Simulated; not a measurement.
# The cost of calculations on C3H7LiZn

C3H7LiZn has 12 atoms, and is taken here as neutral and with spin multiplicity 1. A run at the CCSD(T)/def2-SVP level (117 basis functions) finished in 23 s, on 2 threads of an Intel Xeon at 2.7 GHz. Every run below took under a minute.

Neighbour distances: Li–Zn 2.59 Å, C–C 1.52 Å, Li–C 2.01 Å, C–H 1.10 to 1.12 Å. Single points, run with an electronic-structure code. Each one ran with 2 threads of an Intel Xeon at 2.7 GHz.

| Method | Basis | Energy (hartree) | Correlation energy (hartree) | HOMO–LUMO gap (eV) | Dipole (D) | Wall time | Notes |
| --- | --- | --- | --- | --- | --- | --- | --- |
| PBE0 | def2-TZVPD (242 functions) | −1905.03598 | – | 3.50 | 4.56 | 16 s | also forces |
| MP2 | def2-TZVPP (274 functions) | −1904.34143 | −1.41795 | – | – | 13 s | 8 frozen orbitals |
| CCSD(T) | def2-SVP (117 functions) | −1903.41803 | −0.87108 | – | – | 23 s | 8 frozen orbitals |

No ratio to PBE0/def2-TZVPD is drawn for MP2/def2-TZVPP or CCSD(T)/def2-SVP, since the runs differ in settings.

Another geometry was used too. Neighbour distances: Li–Zn 2.51 Å, C–C 1.53 Å, Li–C 1.98 Å, C–H 1.09 to 1.10 Å. Single point, computed with an electronic-structure code. Settings: def2-SVP (117 functions); no search from other starts. r²SCAN-D4 took 2.5 s on 2 threads of an Intel Xeon at 2.7 GHz. Result: energy −1904.95170 hartree.

The CCSD(T)/def2-SVP run was launched with `dft run input.yaml --threads 2 --pin off --max-ram 4350MiB --events-out events.jsonl --progress --plain --runs-dir runs`.

Each time is the wall time of a single run on a shared host, where other jobs can slow it. The program was a development build of December 2026, and later builds may differ in speed. Unless noted, its times include a search for a lower state from other starts. Results belong to these settings; their convergence is not shown here.
